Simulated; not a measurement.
# Timings for Zn2Se2: PBE, PBE-QIDH and more

Zn2Se2 has 4 atoms, and is taken here as neutral and with spin multiplicity 5, which need not be its ground state. A run at the PBE-QIDH/def2-TZVP level (192 basis functions) took 34 s, on 4 threads of an Arm Neoverse N1, building on an earlier run. Every run below took under a minute.

Neighbour distances: Zn–Se 2.64 Å. Single points, computed with an electronic-structure code. Settings: unrestricted; no search from other starts. Hardware for each run: 4 threads of an Arm Neoverse N1.

| Method | Basis | Energy (hartree) | Wall time | Notes |
| --- | --- | --- | --- | --- |
| PBE-D4 | def2-TZVP (192 functions) | −8360.62897 | 20 s | started from an earlier run |
| r²SCAN-D4 | def2-TZVP (192 functions) | −8361.82868 | 55 s | started from an earlier run |
| HF | STO-3G (72 functions) | −8262.16328 | 9.0 s |  |
| HSE06-D4 | def2-TZVP (192 functions) | −8360.82084 | 22 s | started from an earlier run |
| PBE0-D4 | def2-TZVP (192 functions) | −8360.81706 | 36 s | started from an earlier run |
| PBE-QIDH | def2-TZVP (192 functions) | −8359.61579 | 34 s | 36 frozen orbitals; started from an earlier run |

No ratio to PBE-D4/def2-TZVP is drawn for the higher levels, because of a start from an earlier run. ⟨S²⟩ of the unrestricted determinant reaches 7.82, against 6.00 for a pure spin state.

The PBE-QIDH/def2-TZVP run was launched with `dft run in.yaml --threads 4 --pin off --events-out ev --progress --plain --max-ram 4787MiB`.

Each time is the wall time of a single run on a shared host, where other jobs can slow it. The times of the program are those of a development build of December 2026. Results belong to these settings; their convergence is not shown here.
